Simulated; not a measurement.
# The cost of calculations on Cd5B3O9F

The system is a crystal of composition Cd5B3O9F. A run at the PBE0 level (18 atoms, 2×2×6 k mesh) needed 1.8 min, on 6 threads of an AMD EPYC 9R14 (Zen 4).

Starting cell: 18 atoms, space group Cm, edges of 8.942, 8.942 and 3.447 Å, angles of 94.5°, 94.5° and 126.4°, 12.13 Å³ per atom. Relaxations of cell and atoms, run with an electronic-structure code. Settings: a 2×2×2 k mesh; no spin polarisation. Hardware for each run: 6 threads of an AMD EPYC 9R14 (Zen 4).

| Method | Basis | Relaxed volume (Å³/atom) | Gap (eV) | Wall time |
| --- | --- | --- | --- | --- |
| LDA | PAW (an earlier set), 420 eV | 11.44 | 1.74 | 17 s |
| PBE | PAW (an earlier set), 420 eV | 12.49 | 1.58 | 21 s |
| r²SCAN | PAW (an earlier set), 500 eV | 12.00 | 2.21 | 36 s |

No ratio to PBE is drawn for r²SCAN, since the runs differ in settings.

Another cell: 18 atoms, space group Cm, edges of 8.746, 8.746 and 3.536 Å, angles of 94.2°, 94.2° and 126°, 12.00 Å³ per atom. Single point with forces, stress, DOS, Bader charges, populations and fields on a grid, computed with an electronic-structure code. Settings: plane waves to 420 eV with PAW (an earlier set); a 2×2×6 k mesh; no spin polarisation. PBE0 took 1.8 min on 6 threads of an AMD EPYC 9R14 (Zen 4). Result: gap 4.04 eV, pressure −0.1 GPa, largest force 0.130 eV/Å.

The PBE0 run was launched with `dft run input.yaml --threads 6 --pin off --max-ram 14336MiB --backend cpu --events-out ev --progress --plain --runs-dir out`.

Times are wall-clock times, each measured once on a shared host, where other jobs can slow it. The times of the program are those of a development build of December 2026. Gaps are read on the k mesh, which can miss the band edges. The 2×2×2 mesh is coarse, and a denser one would cost more. The results hold for the settings shown, and need not be converged.
